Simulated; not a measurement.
W2H4 at 3 levels of theory: results, times and hardware

W2H4 has 6 atoms, and is taken here as neutral and with spin multiplicity 3, which need not be its ground state. A run at the PBE0-D4/def2-TZVPD level (122 basis functions) finished in 6.0 s, on 4 threads of an Arm Neoverse V2. Every run below took under ten seconds.

Neighbour distances: W–W 2.22 Å, W–H 1.74 to 1.82 Å. Single points, run with an electronic-structure code. Settings: def2-TZVPD (122 functions); unrestricted; no search from other starts; core potential. Each run used 4 threads of an Arm Neoverse V2.

Method     Energy (hartree)  Wall time  Notes
PBE-D4     −136.48662        2.0 s      started from an earlier run
r²SCAN-D4  −136.46632        5.5 s      started from an earlier run
PBE0-D4    −136.36627        6.0 s

No ratio to PBE-D4 is drawn for r²SCAN-D4 or PBE0-D4, because of different settings or a start from an earlier run.

The PBE0-D4 run was launched with:
    dft run in.yaml --threads 4 --pin off --events-out ev --progress --plain --max-ram 3916MiB

Each time is the wall time of a single run on a host shared with other jobs, which makes it rough. The times of the program are those of a development build of December 2026. Results belong to these settings; their convergence is not shown here.
